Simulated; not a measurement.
# What PBEsol and HSE06 cost for AlSi63

The system is a supercell of composition AlSi63 with a charge of +1 per cell. A run at the HSE06 level (64 atoms, 1×1×1 shifted k mesh) took 20 s, on one NVIDIA GB200 GPU and 8 threads of an Arm Neoverse V2.

Cell: 64 atoms, edges of 10.866 Å, angles of 90°, 20.04 Å³ per atom. Single point with forces, populations and analysis of states, computed with an electronic-structure code. Settings: plane waves to 420 eV with PAW; a 1×1×1 shifted k mesh; spin-polarised; symmetry off. HSE06 took 20 s on one NVIDIA GB200 GPU and 8 threads of an Arm Neoverse V2. Result: largest force 0.180 eV/Å.

At one k point in this cell, the results of HSE06 may be off.

Starting cell: 64 atoms, edges of 10.866 Å, angles of 90°, 20.04 Å³ per atom. Its atoms' positions may differ from those above. Relaxation of the atoms, computed with an electronic-structure code. Further output: populations. Settings: plane waves to 420 eV with PAW; a 1×1×1 shifted k mesh; no spin polarisation; symmetry off. PBEsol took 51 s on 7 threads of an Arm Neoverse V2. Result: gap 0.07 eV.

The HSE06 run was launched with `dft run in.yaml --threads 8 --pin off --max-ram 118750MiB --runs-dir r --events-out ev --progress --plain --backend cuda --devices 0, --max-vram 170GiB`.

Times are wall-clock times, each measured once on a shared host, where other jobs can slow it. Other jobs may have used the GPU too. The times of the program are those of a development build of December 2026. With spin, its times can include a search for a lower state. Gaps lie between the cell's highest filled and lowest empty level on the k mesh. The results hold for the settings shown, and need not be converged.
